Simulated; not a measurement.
# Timings for GaGeNH5Cl: HF and r²SCAN

GaGeNH5Cl has 9 atoms, and is taken here as neutral and with spin multiplicity 1. A run at the r²SCAN-D4/def2-SVP level (121 basis functions) finished in 1.6 s, on 2 threads of an Intel Xeon 6975P-C (Granite Rapids).

Neighbour distances include: Ga–Ge 2.90 Å, Ge–Cl 2.30 Å, Ga–Cl 2.29 Å, Ga–N 1.82 Å. Single points, computed with an electronic-structure code. Each run used 2 threads of an Intel Xeon 6975P-C (Granite Rapids).

| Method | Basis | Energy (hartree) | HOMO–LUMO gap (eV) | Wall time | Notes |
| --- | --- | --- | --- | --- | --- |
| r²SCAN-D4 | def2-SVP (121 functions) | −4519.08185 | 3.10 | 1.6 s | no search from other starts |
| HF | STO-3G (55 functions) | −4463.87831 | – | 0.36 s |  |

No cost ratio is given, since the runs differ in settings.

The r²SCAN-D4/def2-SVP run was launched with `dft run input.yaml --threads 2 --pin off --max-ram 4350MiB --events-out events.jsonl --progress --plain --runs-dir runs`.

Each time is the wall time of a single run on a host shared with other jobs, which makes it rough. The times of the program are those of a development build of December 2026. Unless noted, its times include a search for a lower state from other starts. Results belong to these settings; their convergence is not shown here.
